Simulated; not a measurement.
# What HF and r²SCAN cost for GeHOBr

GeHOBr (SMILES [H][Ge-]=[O+]Br) has 4 atoms, and is taken here as neutral and with spin multiplicity 1. A run at the r²SCAN-D4/def2-SVP level (83 basis functions) needed 2.2 s, on 1 thread of an Arm Neoverse V1. Every run below took under ten seconds.

Neighbour distances: O–Br 1.82 Å, Ge–O 1.79 Å, Ge–H 1.63 Å. Single points, run with an electronic-structure code. Each run used 1 thread of an Arm Neoverse V1.

| Method | Basis | Energy (hartree) | Wall time | Notes |
| --- | --- | --- | --- | --- |
| r²SCAN-D4 | def2-SVP (83 functions) | −4726.23425 | 2.2 s | no search from other starts |
| HF | STO-3G (42 functions) | −4670.76673 | 0.32 s |  |

No ratio is drawn from the two times, since the runs differ in settings.

The r²SCAN-D4/def2-SVP run was launched with `dft run input.yaml --threads 1 --pin off --max-ram 2610MiB --events-out events.jsonl --progress --plain --runs-dir runs`.

Times are wall-clock times, each measured once on a shared host, where other jobs can slow it. The times of the program are those of a development build of December 2026. Unless noted, its times include a search for a lower state from other starts. The results hold for the settings shown, and need not be converged.
